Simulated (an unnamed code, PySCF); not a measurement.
# The cost of calculations on C4H7F3N

C4H7F3N (SMILES C=[N+](C)CC(F)(F)F) has 15 atoms, and is taken here with a charge of +1 and with spin multiplicity 1. A run at the CCSD(T)/def2-SVP level (147 basis functions) finished in 38 s in the unnamed code, on 4 threads of an Arm Neoverse V2.

Neighbour distances: C–F 1.32 to 1.34 Å, C–N 1.28 to 1.48 Å, C–C 1.54 Å, C–H 1.09 to 1.10 Å. Single points, run with the unnamed code. Each one ran with 4 threads of an Arm Neoverse V2.
- PBE0 (def2-SVPD, 225 functions; also forces): 5.1 s; energy −509.76777 hartree, HOMO–LUMO gap 7.47 eV
- MP2 (def2-TZVPP, 346 functions; 8 frozen orbitals): 7.5 s; energy −509.87703 hartree, correlation energy −1.59204 hartree
- CCSD(T) (def2-SVP, 147 functions; 8 frozen orbitals): 38 s; energy −509.01662 hartree, correlation energy −1.33979 hartree

No ratio to PBE0/def2-SVPD is drawn for MP2/def2-TZVPP or CCSD(T)/def2-SVP, since the runs differ in settings.

Another geometry was used too. Neighbour distances: C–F 1.31 to 1.33 Å, C–N 1.28 to 1.47 Å, C–C 1.53 Å, C–H 1.09 to 1.10 Å. Single points, computed with PySCF 2.14.0 (with in-house routines). Settings: density fitting. Each one ran with 1 thread of an Arm Neoverse V1.
- M06-L (6-31G, 86 functions): energy −510.44283 hartree, HOMO–LUMO gap 5.40 eV
- ωB97X-D3(BJ) (def2-TZVP, 290 functions): energy −510.97928 hartree, HOMO–LUMO gap 12.19 eV

The CCSD(T)/def2-SVP run was launched with `dft run input.yaml --threads 4 --pin off --max-ram 7830MiB --events-out events.jsonl --progress --plain --runs-dir runs`.

Each time is the wall time of a single run on a shared host, where other jobs can slow it. The unnamed code was a development build of December 2026, and later builds may differ in speed. Unless noted, its times include a search for a lower state from other starts. Results belong to these settings; their convergence is not shown here.
